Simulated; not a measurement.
# C4H7FOSe at 3 levels of theory: results, times and hardware

C4H7FOSe (SMILES FCC1OCC[Se]1) has 14 atoms, and is taken here as neutral and with spin multiplicity 1. A run at the CCSD(T)/def2-SVP level (151 basis functions) needed 40 s, on 4 threads of an Arm Neoverse V2. Every run below took under a minute.

Neighbour distances include: C–Se 1.97 to 2.04 Å, C–F 1.39 Å, C–O 1.39 to 1.42 Å, C–C 1.51 to 1.53 Å. Single points, run with an electronic-structure code. Hardware for each run: 4 threads of an Arm Neoverse V2.
- MP2 (def2-TZVPP, 332 functions; 15 frozen orbitals): 8.1 s; energy −2731.22975 hartree, correlation energy −1.43177 hartree
- CCSD(T) (def2-SVP, 151 functions; 15 frozen orbitals): 40 s; energy −2730.34705 hartree, correlation energy −1.23827 hartree

No cost ratio is given, since the runs differ in settings.

Another geometry was used too. Neighbour distances include: C–Se 1.97 to 2.03 Å, C–F 1.37 Å, C–O 1.38 to 1.40 Å, C–C 1.51 to 1.53 Å. Single point, computed with an electronic-structure code. Settings: def2-SVP (151 functions); no search from other starts. r²SCAN-D4 took 1.9 s on 4 threads of an Arm Neoverse V2. Result: energy −2732.51455 hartree.

The CCSD(T)/def2-SVP run was launched with `dft run input.yaml --threads 4 --pin off --max-ram 7830MiB --events-out events.jsonl --progress --plain --runs-dir runs`.

Times are wall-clock times, each measured once on a shared host, where other jobs can slow it. The program was a development build of December 2026, and later builds may differ in speed. Unless noted, its times include a search for a lower state from other starts. Results belong to these settings; their convergence is not shown here.
